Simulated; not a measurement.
CHGeN: results and run times by method

CHGeN has 4 atoms, and is taken here as neutral and with spin multiplicity 1. A run at the CCSDT(Q)/cc-pVDZ level (60 basis functions) took 20 s, on 1 thread of an Arm Neoverse V2. Every run below took under five minutes.

Neighbour distances: Ge–N 2.23 Å, Ge–C 2.12 Å, C–N 1.23 Å, N–H 1.01 Å. Single points, run with an electronic-structure code. Settings: cc-pVDZ (60 functions). Each one ran with 1 thread of an Arm Neoverse V2.

Method    Energy (hartree)  Correlation energy (hartree)  Dipole (D)  Wall time  Notes
PBE       −2169.88668       –                             –           18 s       unrestricted
B97M-V    −2169.90395       –                             –           68 s       unrestricted
r²SCAN    −2170.24207       –                             1.86        72 s       unrestricted; also forces
HF        −2168.13010       –                             –           4.3 s      unrestricted
B3LYP     −2170.35362       –                             –           17 s       unrestricted
PBE0      −2169.93272       –                             1.97        18 s       unrestricted; also forces
r²SCANh   −2170.22789       –                             –           34 s       unrestricted
B2PLYP    −2169.79554       –                             –           18 s       16 frozen orbitals; unrestricted
RPA@PBE   −2168.64802       −0.57568                      –           18 s       16 frozen orbitals; unrestricted
CCSD(T)   −2168.52011       −0.41865                      –           7.0 s      11 frozen orbitals; also forces
CCSDT(Q)  −2168.50558       −0.40410                      –           20 s       16 frozen orbitals

No ratio to PBE is drawn for the higher levels, because of different settings or searches for a lower state. ⟨S²⟩ of the unrestricted determinant reaches 1.06, against 0.00 for a pure spin state.

The CCSDT(Q) run was launched with:
    dft run in.yaml --threads 1 --pin off --events-out ev --progress --plain --max-ram 2393MiB

Times are wall-clock times, each measured once on a host shared with other jobs, which makes it rough. The times of the program are those of a development build of December 2026. Unless noted, its times include a search for a lower state from other starts. Results belong to these settings; their convergence is not shown here.
